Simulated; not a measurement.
# How long does r²SCAN take for C4H10N2?

C4H10N2 (SMILES CN1CCCN1) has 16 atoms, and is taken here as neutral and with spin multiplicity 1. A run at the r²SCAN-D4/def2-SVP level (134 basis functions) took 1.6 s, on 4 threads of an Arm Neoverse V1. Every run below took under ten seconds.

Neighbour distances include: N–N 1.42 Å, C–N 1.45 to 1.47 Å, C–C 1.54 Å, N–H 1.02 Å. Single points, run with an electronic-structure code. Each run used 4 threads of an Arm Neoverse V1.

| Method | Basis | Energy (hartree) | Wall time | Notes |
| --- | --- | --- | --- | --- |
| r²SCAN-D4 | def2-SVP (134 functions) | −267.53926 | 1.6 s | no search from other starts |
| HF | STO-3G (40 functions) | −262.92225 | 0.16 s |  |

No ratio is drawn from the two times, since the runs differ in settings.

The r²SCAN-D4/def2-SVP run was launched with `dft run input.yaml --threads 4 --pin off --max-ram 7830MiB --events-out events.jsonl --progress --plain --runs-dir runs`.

Times are wall-clock times, each measured once on a host shared with other jobs, which makes it rough. The times of the program are those of a development build of December 2026. Unless noted, its times include a search for a lower state from other starts. Results belong to these settings; their convergence is not shown here.
